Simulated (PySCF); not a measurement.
# C5H15GeN: results and run times by method

C5H15GeN (SMILES CC[CH2][GeH2][N](C)C) has 22 atoms, and is taken here as neutral and with spin multiplicity 1. An NMR calculation at the PBE0/pcSseg-1 level (218 basis functions) needed 59 s in PySCF, on 1 thread of an Intel Xeon Platinum 8259CL (Cascade Lake). Every run below took under five minutes.

Neighbour distances include: Ge–N 1.85 Å, Ge–C 1.95 Å, C–N 1.44 Å, C–C 1.52 to 1.53 Å. NMR calculations, computed with PySCF 2.14.0 (with in-house routines). Settings: pcSseg-1 (218 functions); density fitting. Hardware for each run: 1 thread of an Intel Xeon Platinum 8259CL (Cascade Lake).
- PBE0 (continuum solvent, water): 59 s; mean C shielding 156.7 ppm, mean H shielding 29.18 ppm, HOMO–LUMO gap 7.28 eV
- ωB97X-D: 76 s; mean C shielding 156.7 ppm, mean H shielding 29.37 ppm, HOMO–LUMO gap 10.81 eV

No cost ratio is given, since the runs differ in settings.

Times are wall-clock times, each measured once on a host shared with other jobs, which makes it rough. The results hold for the settings shown, and need not be converged.
